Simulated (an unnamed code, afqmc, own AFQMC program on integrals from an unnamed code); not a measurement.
# AlGeH3 at 13 levels of theory: results, times and hardware

AlGeH3 has 5 atoms, and is taken here as neutral and with spin multiplicity 3, which need not be its ground state. A run at the CCSD(T)/def2-QZVPP level (249 basis functions) finished in 12 s in the unnamed code, on one NVIDIA H100 GPU and 1 thread of an AMD EPYC 7R13 (Zen 3).

Neighbour distances: Al–Ge 2.59 Å, Ge–H 1.71 Å, Al–H 1.58 to 1.80 Å. Single points, computed with the unnamed code.

| Method | Basis | Energy (hartree) | Correlation energy (hartree) | Wall time | Hardware | Notes |
| --- | --- | --- | --- | --- | --- | --- |
| PBE | cc-pVDZ (60 functions) | −2320.65423 | – | 3.1 s | 1 thread, Arm Neoverse N1 | unrestricted |
| r²SCAN | cc-pVDZ (60 functions) | −2321.07329 | – | 9.5 s | 1 thread, Arm Neoverse N1 | unrestricted |
| HF | cc-pVDZ (60 functions) | −2318.92475 | – | 1.8 s | 1 thread, Arm Neoverse N1 | unrestricted |
| B3LYP | cc-pVDZ (60 functions) | −2321.18407 | – | 5.0 s | 1 thread, Arm Neoverse N1 | unrestricted |
| PBE0 | cc-pVDZ (60 functions) | −2320.73363 | – | 4.9 s | 1 thread, Arm Neoverse N1 | unrestricted |
| ωB97M-V | cc-pVDZ (60 functions) | −2320.96624 | – | 23 s | 1 thread, Arm Neoverse N1 | unrestricted |
| PBE-QIDH | cc-pVDZ (60 functions) | −2320.24675 | – | 5.0 s | 1 thread, Arm Neoverse N1 | 19 frozen orbitals; unrestricted |
| RPA@PBE | cc-pVDZ (60 functions) | −2319.19982 | −0.30662 | 4.6 s | 1 thread, Arm Neoverse N1 | 19 frozen orbitals; unrestricted |
| SC-NEVPT2(6,6) | STO-3G (30 functions) | −2292.40750 | – | 2.4 s | 1 thread, Arm Neoverse N1 | frozen core; restricted open-shell |
| CCSD(T) | cc-pVDZ (60 functions) | −2319.10266 | −0.17791 | 6.0 s | 1 thread, Arm Neoverse N1 | 19 frozen orbitals; unrestricted |
| CCSD(T) | def2-QZVPP (249 functions) | −2319.23547 | −0.21843 | 12 s | 1 × NVIDIA H100 + 1 thread, AMD EPYC 7R13 (Zen 3) | 19 frozen orbitals; unrestricted |
| CCSDT(Q) | cc-pVDZ (60 functions) | −2319.10411 | −0.17936 | 42 s | 1 thread, Arm Neoverse N1 | 19 frozen orbitals; unrestricted |

No ratio to PBE/cc-pVDZ is drawn for the higher levels, because of different hardware or settings or searches for a lower state. CCSDT(Q)/cc-pVDZ lies 1.45 millihartree below CCSD(T)/cc-pVDZ.

The geometry is the same as above. Single point, computed with afqmc (an in-house AFQMC program). Settings: cc-pVDZ (60 functions); unrestricted; 10 correlated electrons; integrals made beforehand. AFQMC/HF (phaseless, with the HF trial state; statistical error 1.10 millihartree) result: energy −2319.10601 hartree.

Another geometry was used too. Neighbour distances: Al–Ge 2.60 Å, Ge–H 1.72 Å, Al–H 1.60 to 1.73 Å. The geometry need not be a minimum. Single points, run with the unnamed code. Settings: unrestricted. Hardware for each run: 1 thread of an Arm Neoverse N1.

| Method | Basis | Energy (hartree) | Correlation energy (hartree) | Wall time | Notes |
| --- | --- | --- | --- | --- | --- |
| PBE | cc-pVDZ (60 functions) | −2320.65357 | – | 3.1 s |  |
| MP2 | STO-3G (30 functions) | −2292.39480 | −0.05166 | 0.87 s | 19 frozen orbitals; also forces |

The CCSD(T)/def2-QZVPP run was launched with `dft run in.yaml --threads 1 --pin off --events-out ev --progress --plain --max-ram 16896MiB --backend cuda --devices 0, --max-vram 18GiB`.

Times are wall-clock times, each measured once on a shared host, where other jobs can slow it. Other jobs may have used the GPU too. The times of the unnamed code are those of a development build of December 2026. Unless noted, its times include a search for a lower state from other starts. Results belong to these settings; their convergence is not shown here.
